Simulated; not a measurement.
# CH5FOSi at 11 levels of theory: results, times and hardware

CH5FOSi (SMILES FCO[SiH3]) has 9 atoms, and is taken here as neutral and with spin multiplicity 1. A run at the CCSD(T)/def2-TZVPP level (205 basis functions) took 94 s, on 2 threads of an Arm Neoverse V1. Every run below took under five minutes.

Neighbour distances include: Si–O 1.66 Å, C–F 1.38 Å, C–O 1.37 Å, Si–H 1.48 to 1.49 Å. Single points, computed with an electronic-structure code. Each one ran with 2 threads of an Arm Neoverse V1.

| Method | Basis | Energy (hartree) | Correlation energy (hartree) | HOMO–LUMO gap (eV) | Dipole (D) | Wall time | Notes |
| --- | --- | --- | --- | --- | --- | --- | --- |
| LDA | def2-TZVPP (205 functions) | −503.07212 | – | 6.42 | – | 1.4 s |  |
| BLYP-D4 | def2-TZVPP (205 functions) | −505.76401 | – | 6.66 | – | 2.3 s |  |
| B97M-V | def2-TZVPP (205 functions) | −505.66340 | – | 7.27 | – | 11 s |  |
| r²SCAN-D4 | def2-TZVPP (205 functions) | −505.66941 | – | 7.39 | 1.27 | 6.0 s | also forces |
| CAM-B3LYP-D4 | def2-TZVPP (205 functions) | −505.74548 | – | 11.48 | – | 3.5 s |  |
| HSE06-D4 | def2-TZVPP (205 functions) | −505.43661 | – | 8.25 | – | 3.3 s |  |
| PBE0-D4 | def2-TZVPP (205 functions) | −505.45347 | – | 9.03 | – | 3.3 s |  |
| PBE-QIDH | def2-TZVPP (205 functions) | −505.33953 | – | – | – | 6.0 s | 8 frozen orbitals |
| MP2 | def2-QZVPP (391 functions) | −505.01413 | −0.84462 | – | – | 22 s | 8 frozen orbitals |
| RPA@PBE | def2-TZVPP (205 functions) | −505.36459 | −1.27001 | – | – | 6.0 s | 8 frozen orbitals |
| CCSD(T) | def2-TZVPP (205 functions) | −504.98960 | −0.83945 | – | – | 94 s | 8 frozen orbitals |

At the same numerical settings on the same kind of machine, PBE-QIDH/def2-TZVPP took about 4.1 times as long as LDA/def2-TZVPP, RPA@PBE/def2-TZVPP about 4.1 times and CCSD(T)/def2-TZVPP about 65 times. No ratio to LDA/def2-TZVPP is drawn for r²SCAN-D4/def2-TZVPP or MP2/def2-QZVPP, since the runs differ in settings.

The CCSD(T)/def2-TZVPP run was launched with `dft run in.yaml --threads 2 --pin off --events-out ev --progress --plain --max-ram 4352MiB`.

Each time is the wall time of a single run on a shared host, where other jobs can slow it. The times of the program are those of a development build of December 2026. Unless noted, its times include a search for a lower state from other starts. Results belong to these settings; their convergence is not shown here.
